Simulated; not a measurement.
# What HF and r²SCAN cost for GeSi2H2F

GeSi2H2F (SMILES [F][Ge]#[Si][SiH-2].[H+]) has 6 atoms, and is taken here with a charge of −1 and with spin multiplicity 1. A run at the r²SCAN-D4/def2-SVPD level (125 basis functions) finished in 2.3 s, on 2 threads of an Intel Xeon Platinum 8259CL (Cascade Lake).

Neighbour distances: Ge–Si 2.41 Å, Ge–F 2.01 Å, Si–Si 2.17 Å, Si–H 1.54 Å. No bond of normal length joins GeSi2HF and H, which come within 2.08 Å. Single points, computed with an electronic-structure code. Hardware for each run: 2 threads of an Intel Xeon Platinum 8259CL (Cascade Lake).

| Method | Basis | Energy (hartree) | HOMO–LUMO gap (eV) | Wall time | Notes |
| --- | --- | --- | --- | --- | --- |
| r²SCAN-D4 | def2-SVPD (125 functions) | −2756.41312 | 1.95 | 2.3 s | no search from other starts |
| HF | STO-3G (43 functions) | −2721.74702 | – | 0.75 s |  |

No cost ratio is given, since the runs differ in settings.

The r²SCAN-D4/def2-SVPD run was launched with `dft run input.yaml --threads 2 --pin off --max-ram 4350MiB --events-out events.jsonl --progress --plain --runs-dir runs`.

Times are wall-clock times, each measured once on a shared host, where other jobs can slow it. The program was a development build of December 2026, and later builds may differ in speed. Unless noted, its times include a search for a lower state from other starts. Results belong to these settings; their convergence is not shown here.
